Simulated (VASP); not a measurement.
Sr2CaN2 at 3 levels of theory: results, times and hardware

The system is a crystal of composition Sr2CaN2. A relaxation of cell and atoms at the r²SCAN level (5 atoms, 8×8×3 k mesh) finished in 11 min in VASP, with 1 MPI rank on an AMD EPYC 9R14 (Zen 4).

Starting cell: 5 atoms, space group P-3m1, edges of 3.802, 3.802 and 9.526 Å, angles of 90°, 90° and 120°, 23.85 Å³ per atom. Relaxations of cell and atoms, computed with VASP 6.6.1. Settings: plane waves to 600 eV with PAW (Ca_sv, N, Sr_sv); no spin polarisation.

Method         k mesh  Relaxed volume (Å³/atom)  Gap (eV)  Wall time  Hardware
PBE            6×6×2   23.82                     none      2.2 min    1 MPI rank, Intel Xeon
revPBE-D3(BJ)  6×6×2   21.91                     none      7.3 min    1 MPI rank, Intel Xeon
r²SCAN         8×8×3   23.61                     none      11 min     1 MPI rank, AMD EPYC 9R14 (Zen 4)

No ratio to PBE is drawn for r²SCAN, since the runs differ in hardware and settings. The time of r²SCAN includes a first step with PBE, which took 53 s.

Each step of the r²SCAN run was launched with:
    mpirun -np 1 vasp_std > vasp.out

Times are wall-clock times, each measured once on a host shared with other jobs, which makes it rough. Results belong to these settings; their convergence is not shown here.
